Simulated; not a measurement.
# What r²SCAN and CCSD(T) cost for CH7SeSi

CH7SeSi (SMILES C[SeH+][SiH3]) has 10 atoms, and is taken here with a charge of +1 and with spin multiplicity 1. A run at the CCSD(T)/def2-TZVP level (158 basis functions) took 38 s, on 2 threads of an Arm Neoverse V1. Every run below took under a minute.

Neighbour distances include: Si–Se 2.41 Å, C–Se 1.95 Å, Se–H 1.48 Å, Si–H 1.48 Å. Single points, run with an electronic-structure code. Each run used 2 threads of an Arm Neoverse V1.

| Method | Basis | Energy (hartree) | Correlation energy (hartree) | HOMO–LUMO gap (eV) | Wall time | Notes |
| --- | --- | --- | --- | --- | --- | --- |
| PBE0 | def2-TZVPD (200 functions) | −2732.65635 | – | 8.38 | 7.2 s | also forces |
| CCSD(T) | def2-TZVP (158 functions) | −2731.12468 | −0.62672 | – | 38 s | 15 frozen orbitals |

No ratio is drawn from the two times, since the runs differ in settings.

Another geometry was used too. Neighbour distances include: Si–Se 2.46 Å, C–Se 1.95 Å, Se–H 1.45 Å, Si–H 1.46 Å. Single point, run with an electronic-structure code. Settings: def2-SVP (99 functions); no search from other starts. r²SCAN-D4 took 1.7 s on 2 threads of an Arm Neoverse V1. Result: energy −2732.61158 hartree.

The CCSD(T)/def2-TZVP run was launched with `dft run input.yaml --threads 2 --pin off --max-ram 4350MiB --events-out events.jsonl --progress --plain --runs-dir runs`.

Times are wall-clock times, each measured once on a host shared with other jobs, which makes it rough. The times of the program are those of a development build of December 2026. Unless noted, its times include a search for a lower state from other starts. Results belong to these settings; their convergence is not shown here.
